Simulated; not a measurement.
# InGe63 at 2 levels of theory: results, times and hardware

The system is a supercell of composition InGe63 with a charge of −1 per cell. A run at the HSE06 level (64 atoms, 1×1×1 shifted k mesh) needed 64 s, on one NVIDIA GB300 GPU and 8 threads of an Arm Neoverse V2.

Cell: 64 atoms, edges of 11.351 Å, angles of 90°, 22.85 Å³ per atom. Single points with forces, populations and analysis of states, computed with an electronic-structure code. Settings: a 1×1×1 shifted k mesh; no spin polarisation; symmetry off. Hardware for each run: one NVIDIA GB300 GPU and 8 threads of an Arm Neoverse V2.
- r²SCAN (plane waves to 500 eV with PAW): 8.1 s; gap 0.83 eV, largest force 0.067 eV/Å
- HSE06 (plane waves to 420 eV with PAW): 64 s; largest force 0.052 eV/Å

No cost ratio is given, since the runs differ in settings. At one k point in this cell, the results of HSE06 may be off.

The HSE06 run was launched with `dft run in.yaml --threads 8 --pin off --max-ram 118750MiB --runs-dir r --events-out ev --progress --plain --backend cuda --devices 0,`.

Times are wall-clock times, each measured once on a shared host, where other jobs can slow it. Other jobs may have used the GPU too. The times of the program are those of a development build of December 2026. Gaps lie between the cell's highest filled and lowest empty level on the k mesh. The results hold for the settings shown, and need not be converged.
